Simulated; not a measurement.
Li6VO5F: results and run times by method

The system is a periodic cell of composition Li6VO5F. A run at the r²SCAN level (26 atoms, 4×4×2 k mesh) finished in 74 s, on 1 thread of an Intel Xeon 6975P-C (Granite Rapids).

Cell: 26 atoms, space group P1, edges of 5.557, 5.617 and 10.729 Å, angles of 89.8°, 89.9° and 60.4°, 11.20 Å³ per atom. Single points with forces, stress, populations and field gradients, computed with an electronic-structure code. Settings: a 4×4×2 k mesh; no spin polarisation. Each run used 1 thread of an Intel Xeon 6975P-C (Granite Rapids).

Method  Basis        Gap (eV)  Pressure (GPa)  Largest force (eV/Å)  Wall time  Notes
PBE     PAW, 420 eV  2.06      −2.6            0.696                 39 s       also fields on a grid
r²SCAN  PAW, 500 eV  2.29      −5.5            1.076                 74 s

No ratio is drawn from the two times, since the runs differ in settings. The forces show that the atoms are well away from equilibrium.

The r²SCAN run was launched with:
    dft run input.yaml --threads 1 --pin off --max-ram 2560MiB --backend cpu --events-out ev --progress --plain --runs-dir out

Times are wall-clock times, each measured once on a host shared with other jobs, which makes it rough. The program was a development build of December 2026, and later builds may differ in speed. Gaps are read on the k mesh, which can miss the band edges. Results belong to these settings; their convergence is not shown here.
